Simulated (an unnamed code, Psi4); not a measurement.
# Timings for GeICl3: PBE, CCSD(T) and more

GeICl3 (SMILES [Cl][Ge]([Cl])([Cl])[I]) has 5 atoms, and is taken here as neutral and with spin multiplicity 1. A run at the CCSD(T)/def2-TZVPP level (224 basis functions) took 3.9 min in the unnamed code, on 4 threads of an Arm Neoverse V1.

Neighbour distances: Ge–I 2.48 Å, Ge–Cl 2.12 Å. Single points, run with the unnamed code. Settings: core potential. Each run used 4 threads of an Arm Neoverse V1.

| Method | Basis | Energy (hartree) | Correlation energy (hartree) | HOMO–LUMO gap (eV) | Dipole (D) | Wall time | Notes |
| --- | --- | --- | --- | --- | --- | --- | --- |
| BLYP-D4 | def2-TZVPP (224 functions) | −3755.53880 | – | 3.57 | – | 2.3 s |  |
| revPBE-D4 | def2-TZVPP (224 functions) | −3755.17401 | – | 3.75 | – | 2.3 s |  |
| B97M-V | def2-TZVPP (224 functions) | −3754.77075 | – | 4.34 | – | 9.0 s |  |
| r²SCAN-D4 | def2-TZVPP (224 functions) | −3755.55374 | – | 4.19 | 1.00 | 6.0 s | also forces |
| HSE06-D4 | def2-TZVPP (224 functions) | −3754.81746 | – | 4.99 | – | 4.9 s |  |
| PBE0-D4 | def2-TZVPP (224 functions) | −3754.84108 | – | 5.75 | – | 4.4 s |  |
| ωB97X-V | def2-TZVPP (224 functions) | −3755.12311 | – | 10.13 | – | 11 s |  |
| B2PLYP | def2-TZVPP (224 functions) | −3754.60842 | – | – | – | 8.0 s | 28 frozen orbitals |
| MP2 | def2-QZVPP (381 functions) | −3752.62069 | −1.79264 | – | – | 19 s | 28 frozen orbitals |
| RPA@PBE | def2-TZVPP (224 functions) | −3752.54808 | −1.87679 | – | – | 6.0 s | 28 frozen orbitals |
| CCSD(T) | def2-TZVPP (224 functions) | −3752.10108 | −1.35383 | – | – | 3.9 min | 28 frozen orbitals |

At the same numerical settings on the same kind of machine, B2PLYP/def2-TZVPP took about 3.5 times as long as BLYP-D4/def2-TZVPP, RPA@PBE/def2-TZVPP about 2.6 times and CCSD(T)/def2-TZVPP about 100 times. No ratio to BLYP-D4/def2-TZVPP is drawn for r²SCAN-D4/def2-TZVPP or MP2/def2-QZVPP, since the runs differ in settings.

Neighbour distances: Ge–I 2.48 Å, Ge–Cl 2.12 Å. Single points, computed with Psi4 1.11. Settings: density fitting; core potential. Hardware for each run: 2 threads of an Intel Xeon at 2.5 GHz (Skylake/Cascade Lake).

| Method | Basis | Energy (hartree) | Correlation energy (hartree) | HOMO–LUMO gap (eV) | Dipole (D) | Notes |
| --- | --- | --- | --- | --- | --- | --- |
| PBE-D4 | def2-TZVPP (224 functions) | −3754.65287 | – | 3.70 | 0.98 |  |
| r²SCAN-D4 | def2-TZVPP (224 functions) | −3755.55318 | – | 4.19 | 1.00 |  |
| B3LYP-D4 | def2-TZVPP (224 functions) | −3755.72313 | – | 5.20 | 1.03 |  |
| MP2 | def2-QZVPP (381 functions) | −3752.62008 | −1.79221 | – | – | 28 frozen orbitals; density fitting for correlation |

No ratio to PBE-D4/def2-TZVPP is drawn for r²SCAN-D4/def2-TZVPP, B3LYP-D4/def2-TZVPP or MP2/def2-QZVPP, since the runs differ in settings.

Another geometry was used too. Neighbour distances: Ge–I 2.48 Å, Ge–Cl 2.13 Å. Single points, run with the unnamed code. Settings: no search from other starts; core potential; started from an earlier run.

| Method | Basis | Energy (hartree) | Correlation energy (hartree) | HOMO–LUMO gap (eV) | Wall time | Hardware | Notes |
| --- | --- | --- | --- | --- | --- | --- | --- |
| PBE-D4 | def2-TZVP (209 functions) | −3754.65311 | – | 3.62 | 3.4 s | 2 threads, AMD EPYC 7R13 (Zen 3) |  |
| HF | def2-TZVP (209 functions) | −3750.74698 | – | 11.91 | 10 s | 2 threads, AMD EPYC 7R13 (Zen 3) |  |
| CCSD(T) | def2-SVP (112 functions) | −3750.77514 | −0.78181 | – | 12 s | 1 × NVIDIA H100 + 2 threads, AMD EPYC 7R13 (Zen 3) | 28 frozen orbitals |

No ratio to PBE-D4/def2-TZVP is drawn for CCSD(T)/def2-SVP, since the runs differ in hardware and settings. A busy host probably lengthened the run of CCSD(T)/def2-SVP.

The CCSD(T)/def2-TZVPP run was launched with `dft run in.yaml --threads 4 --pin off --events-out ev --progress --plain --max-ram 10444MiB`.

Each time is the wall time of a single run on a host shared with other jobs, which makes it rough. Other jobs may have used the GPU too. The times of the unnamed code are those of a development build of December 2026. Unless noted, its times include a search for a lower state from other starts. Results belong to these settings; their convergence is not shown here.
